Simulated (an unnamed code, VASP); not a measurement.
# Timings for KLiICl: PBE and more

The system is a crystal of composition KLiICl.

Cell: 4 atoms, space group P4/mmm, edges of 4.311, 4.311 and 6.868 Å, angles of 90°, 31.90 Å³ per atom. Single points, run with the unnamed code. Settings: no spin polarisation.

| Method | Basis | k mesh | Gap (eV) | Pressure (GPa) | Wall time | Hardware | Notes |
| --- | --- | --- | --- | --- | --- | --- | --- |
| LDA | PAW, 520 eV | 4×4×4 | 3.77 | −2.1 | 11 s | 1 thread, Intel Xeon at 2.5 GHz (Skylake/Cascade Lake) | also forces and stress |
| PBE | PAW, 420 eV | 4×4×4 | 4.06 | 0.1 | 5.5 s | 1 thread, Arm Neoverse N1 | also forces and stress |
| G₀W₀@PBE | PAW, 500 eV | 3×3×2 | 6.32 | – | 5.6 min | 4 threads, Intel Xeon Platinum 8488C (Sapphire Rapids) | 797 empty bands; screening to 300 eV; contour deformation |

No ratio to PBE is drawn for G₀W₀@PBE, since the runs differ in hardware and settings. The 6.32 eV of G₀W₀@PBE is a quasiparticle gap; its starting point has 4.13 eV.

The cell is the same as above. Single points, computed with VASP 6.6.1. Settings: plane waves to 450 eV with PAW (Cl_GW, I_GW, K_sv_GW, Li_GW); a 3×3×2 k mesh; no spin polarisation. Hardware for each run: 1 MPI rank on an Intel Xeon 6975P-C (Granite Rapids).

| Method | Gap (eV) | Lowest direct exciton (eV) | Pressure (GPa) | Notes |
| --- | --- | --- | --- | --- |
| PBE | 4.11 | – | 0.1 | also forces and stress |
| G₀W₀+BSE@PBEsol | 6.28 | 5.30 | – | 544 bands; screening to 150 eV; BSE over 3 filled and 6 empty bands; PRECFOCK = Fast in GW |

The 6.28 eV of G₀W₀+BSE@PBEsol is a quasiparticle gap; its starting point has 3.99 eV. The exciton of G₀W₀+BSE@PBEsol is to be compared with that run's direct quasiparticle gap of 6.45 eV.

Another cell: 4 atoms, edges of 4.330, 4.234 and 6.962 Å, angles of 90.9°, 90.2° and 89.1°, 31.90 Å³ per atom. Single point with forces and stress, run with the unnamed code. Settings: plane waves to 420 eV with PAW; a 4×4×3 k mesh; no spin polarisation. B3LYP took 56 s on 2 threads of an AMD EPYC 7R13 (Zen 3). Result: gap 5.39 eV, pressure 0.6 GPa.

Each step of the G₀W₀+BSE@PBEsol run was launched with `mpirun -np 1 vasp_std > vasp.out`.

Each time is the wall time of a single run on a shared host, where other jobs can slow it. The times of the unnamed code are those of a development build of December 2026. Gaps are read on the k mesh, which can miss the band edges. The results hold for the settings shown, and need not be converged.
